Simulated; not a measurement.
Timings for AlSnH3OBr: HF and r²SCAN

AlSnH3OBr (SMILES [Br][AlH2-][O+]=[SnH]) has 7 atoms, and is taken here as neutral and with spin multiplicity 2. A run at the r²SCAN-D4/def2-SVP level (105 basis functions) needed 4.2 s, on 2 threads of an Arm Neoverse V2.

Neighbour distances include: Sn–O 1.97 Å, Al–Br 2.29 Å, Al–O 1.70 Å, Sn–H 2.03 Å. Single points, run with an electronic-structure code. Settings: unrestricted. Hardware for each run: 2 threads of an Arm Neoverse V2.

Method     Basis                     Energy (hartree)  Wall time  Notes
r²SCAN-D4  def2-SVP (105 functions)  −3107.50110       4.2 s      no search from other starts; core potential
HF         STO-3G (62 functions)     −8822.58051       7.5 s

No ratio is drawn from the two times, since the runs differ in settings. ⟨S²⟩ of the unrestricted determinant reaches 1.00, against 0.75 for a pure spin state.

The r²SCAN-D4/def2-SVP run was launched with:
    dft run input.yaml --threads 2 --pin off --max-ram 4350MiB --events-out events.jsonl --progress --plain --runs-dir runs

Each time is the wall time of a single run on a host shared with other jobs, which makes it rough. The program was a development build of December 2026, and later builds may differ in speed. Unless noted, its times include a search for a lower state from other starts. The results hold for the settings shown, and need not be converged.
